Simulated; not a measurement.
# What HF and r²SCAN cost for C5H3FO2Se

C5H3FO2Se (SMILES O=c1c([SeH])c(CF)c1=O) has 12 atoms, and is taken here as neutral and with spin multiplicity 1. A run at the r²SCAN-D4/def2-SVP level (159 basis functions) finished in 3.0 s, on 4 threads of an Arm Neoverse V1.

Neighbour distances include: C–Se 1.84 Å, C–F 1.38 Å, C–O 1.19 to 1.20 Å, C–C 1.38 to 1.54 Å. Single points, computed with an electronic-structure code. Each run used 4 threads of an Arm Neoverse V1.
- r²SCAN-D4 (def2-SVP, 159 functions; no search from other starts): 3.0 s; energy −2843.26846 hartree
- HF (STO-3G, 61 functions): 0.40 s; energy −2807.94112 hartree

No cost ratio is given, since the runs differ in settings.

The r²SCAN-D4/def2-SVP run was launched with `dft run input.yaml --threads 4 --pin off --max-ram 7830MiB --events-out events.jsonl --progress --plain --runs-dir runs`.

Each time is the wall time of a single run on a host shared with other jobs, which makes it rough. The times of the program are those of a development build of December 2026. Unless noted, its times include a search for a lower state from other starts. The results hold for the settings shown, and need not be converged.
